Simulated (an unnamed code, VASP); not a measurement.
# How long does HSE06 take for MgB31N32?

The system is a supercell of composition MgB31N32 with a charge of −1 per cell. A run at the HSE06 level (64 atoms, 1×1×1 k mesh) needed 7.8 s in the unnamed code, on one NVIDIA H100 GPU and 2 threads of an AMD EPYC 7R13 (Zen 3).

Cell: 64 atoms, edges of 7.212 Å, angles of 90°, 5.86 Å³ per atom. Single points with forces, populations and analysis of states, computed with the unnamed code. Settings: no spin polarisation. Each run used one NVIDIA H100 GPU and 2 threads of an AMD EPYC 7R13 (Zen 3).

| Method | Basis | k mesh | Gap (eV) | Largest force (eV/Å) | Wall time | Notes |
| --- | --- | --- | --- | --- | --- | --- |
| PBE | PAW, 420 eV | 1×1×1 shifted | 5.35 | 0.050 | 3.0 s | symmetry off |
| PBEsol | PAW, 420 eV | 1×1×1 | 3.90 | 0.198 | 1.9 s |  |
| r²SCAN | PAW, 500 eV | 1×1×1 shifted | 5.96 | 0.222 | 4.4 s | symmetry off |
| HSE06 | PAW, 420 eV | 1×1×1 | 5.48 | 0.157 | 7.8 s |  |

No ratio to PBE is drawn for r²SCAN or HSE06, since the runs differ in settings. The gap is 1.58 eV wider with HSE06 than with PBEsol.

The cell is the same as above. Single points with forces and stress, computed with VASP 6.6.1. Settings: a 1×1×1 shifted k mesh; no spin polarisation; symmetry off. Each one ran with 1 MPI rank on an AMD EPYC (Zen 5).

| Method | Basis | Largest force (eV/Å) | Notes |
| --- | --- | --- | --- |
| PBE | PAW (B, Mg, N), 520 eV | 0.044 | also fields on a grid |
| r²SCAN | PAW (B, Mg, N), 580 eV | 0.151 |  |
| HSE06 | PAW (B, Mg, N), 520 eV | 0.063 | PRECFOCK = Fast; also fields on a grid |

The HSE06 (unnamed code) run was launched with `dft run in.yaml --threads 2 --pin off --max-ram 19000MiB --runs-dir r --events-out ev --progress --plain --backend cuda --devices 0, --max-vram 18GiB`.

Times are wall-clock times, each measured once on a host shared with other jobs, which makes it rough. Other jobs may have used the GPU too. The unnamed code was a development build of December 2026, and later builds may differ in speed. Gaps lie between the cell's highest filled and lowest empty level on the k mesh. The 1×1×1 mesh is coarse, and a denser one would cost more. The results hold for the settings shown, and need not be converged.
